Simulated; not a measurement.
# C63H35F3O: results and run times by method

C63H35F3O (SMILES COc1ccc(-c2ccc(C#Cc3ccc(C#Cc4ccc(C#Cc5ccc(C#Cc6ccc(C#Cc7ccc(C#Cc8ccc(C(F)=C(F)F)cc8)cc7)cc6)cc5)cc4)cc3)cc2)cc1) has 102 atoms, and is taken here as neutral and with spin multiplicity 1. A run at the RPA@PBE/def2-SVP level (1113 basis functions) took 25 s, on one NVIDIA H100 GPU and 11 threads of an AMD EPYC 7R13 (Zen 3), building on an earlier run. Every run below took under a minute.

Neighbour distances: C–F 1.31 to 1.35 Å, C–O 1.35 to 1.41 Å, C–C 1.23 to 1.48 Å, C–H 1.09 to 1.11 Å. Single points, computed with an electronic-structure code. Settings: no search from other starts. Each run used one NVIDIA H100 GPU and 11 threads of an AMD EPYC 7R13 (Zen 3).

| Method | Basis | Energy (hartree) | Correlation energy (hartree) | HOMO–LUMO gap (eV) | Dipole (D) | Wall time | Notes |
| --- | --- | --- | --- | --- | --- | --- | --- |
| PBE-D4 | def2-TZVP (2287 functions) | −2793.93009 | – | 1.73 | – | 19 s | density fitting; started from an earlier run |
| r²SCAN-D4 | def2-TZVP (2287 functions) | −2795.72432 | – | 1.88 | 4.47 | 21 s | density fitting; started from an earlier run; also forces |
| HF | 6-31G (673 functions) | −2777.97226 | – | 7.70 | – | 4.3 s | density fitting |
| B3LYP-D4 | 6-31G (673 functions) | −2795.78099 | – | 2.90 | – | 5.5 s | density fitting |
| PBE0-D4 | def2-TZVP (2287 functions) | −2794.06328 | – | 3.04 | – | 25 s | density fitting; started from an earlier run |
| MP2 | def2-SVP (1113 functions) | −2785.63392 | −8.78376 | – | – | 39 s | 67 frozen orbitals; started from an earlier run |
| RPA@PBE | def2-SVP (1113 functions) | −2789.74323 | −13.38637 | – | – | 25 s | 67 frozen orbitals; started from an earlier run |

No ratio to PBE-D4/def2-TZVP is drawn for the higher levels, because of different settings or a start from an earlier run.

The RPA@PBE/def2-SVP run was launched with `dft run in.yaml --threads 11 --pin off --events-out ev --progress --plain --max-ram 174080MiB --backend cuda --devices 0, --max-vram 75GiB`.

Times are wall-clock times, each measured once on a host shared with other jobs, which makes it rough. The times of the program are those of a development build of December 2026. Results belong to these settings; their convergence is not shown here.
